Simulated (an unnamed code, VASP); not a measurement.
How long does G₀W₀@LDA take for La2O3?

The system is a crystal of composition La2O3. A run at the G₀W₀@LDA level (5 atoms, 2×2×4 k mesh) finished in 4.4 min in VASP, with 4 MPI ranks on an Intel Xeon Platinum 8488C (Sapphire Rapids).

Cell: 5 atoms, space group P-62m, edges of 6.267, 6.267 and 3.300 Å, angles of 90°, 90° and 120°, 22.45 Å³ per atom. Single points, run with VASP 6.6.1. Settings: no spin polarisation.

Method     Basis                      k mesh  Gap (eV)  Pressure (GPa)  Largest force (eV/Å)  Wall time  Hardware                                                  Notes
LDA        PAW (La, O), 520 eV        6×6×8   1.38      −3.3            0.073                 4.5 min    2 MPI ranks, Intel Xeon Platinum 8488C (Sapphire Rapids)  also forces, stress and bands on a path
PBE        PAW (La, O), 520 eV        5×5×8   1.54      1.9             0.047                 57 s       1 MPI rank, Intel Xeon 6975P-C (Granite Rapids)           also forces, stress and fields on a grid
r²SCAN     PAW (La, O), 520 eV        6×6×8   1.88      1.1             0.052                 13 min     2 MPI ranks, Intel Xeon Platinum 8488C (Sapphire Rapids)  also forces, stress and bands on a path
HSE06      PAW (La, O), 520 eV        4×4×6   2.78      0.2             0.061                 28 min     4 MPI ranks, Intel Xeon Platinum 8259CL (Cascade Lake)    PRECFOCK = Fast; also forces and stress
G₀W₀@LDA   PAW (La_GW, O_GW), 500 eV  2×2×4   2.64      –               –                     4.4 min    4 MPI ranks, Intel Xeon Platinum 8488C (Sapphire Rapids)  355 bands; screening to 120 eV; PRECFOCK = Fast
evGW₀@LDA  PAW (La_GW, O_GW), 500 eV  2×2×4   2.96      –               –                     5.1 min    4 MPI ranks, Intel Xeon 6975P-C (Granite Rapids)          355 bands; screening to 120 eV; 4 iterations; PRECFOCK = Fast

With matching settings and hardware, r²SCAN took about 2.9 times as long as LDA. No ratio to LDA is drawn for HSE06, G₀W₀@LDA or evGW₀@LDA, since the runs differ in hardware and settings. From LDA to r²SCAN the gap goes from 1.38 to 1.88 eV. The 2.64 eV of G₀W₀@LDA is a quasiparticle gap; its starting point has 1.37 eV. The time of HSE06 includes a first step with PBE, which took 31 s. Of the 5.1 min for evGW₀@LDA, the GW step itself took 4.1 min.

The cell is the same as above. Single points with forces and stress, run with the unnamed code. Settings: no spin polarisation.

Method  Basis        k mesh  Gap (eV)  Pressure (GPa)  Largest force (eV/Å)  Notes
PBE     PAW, 420 eV  5×5×8   1.53      2.1             0.046
r²SCAN  PAW, 500 eV  6×6×8   1.85      1.4             0.050                 also bands on a path
PBE0    PAW, 420 eV  6×6×6   3.51      0.4             0.059                 also bands on a path

No ratio to PBE is drawn for r²SCAN or PBE0, since the runs differ in hardware and settings.

The starting cell is the same as above. Relaxations of cell and atoms, computed with VASP 6.6.1. Settings: plane waves to 600 eV with PAW (La, O); a 5×5×8 k mesh; no spin polarisation. Each one ran with 1 MPI rank on an Intel Xeon Platinum 8259CL (Cascade Lake).

Method  Relaxed volume (Å³/atom)  Gap (eV)  Wall time
PBE     23.04                     1.62      28 min
r²SCAN  22.83                     1.93      55 min

No ratio is drawn from the two times, because of possibly different numbers of steps. The cell relaxes to 22.83 Å³ per atom with r²SCAN, against 23.04 with PBE. The time of r²SCAN includes a first step with PBE, which took 86 s.

Each step of the G₀W₀@LDA run was launched with:
    mpirun -np 4 vasp_std > vasp.out

Each time is the wall time of a single run on a host shared with other jobs, which makes it rough. The unnamed code was a development build of December 2026. Gaps are read on the k mesh, which can miss the band edges. The results hold for the settings shown, and need not be converged.
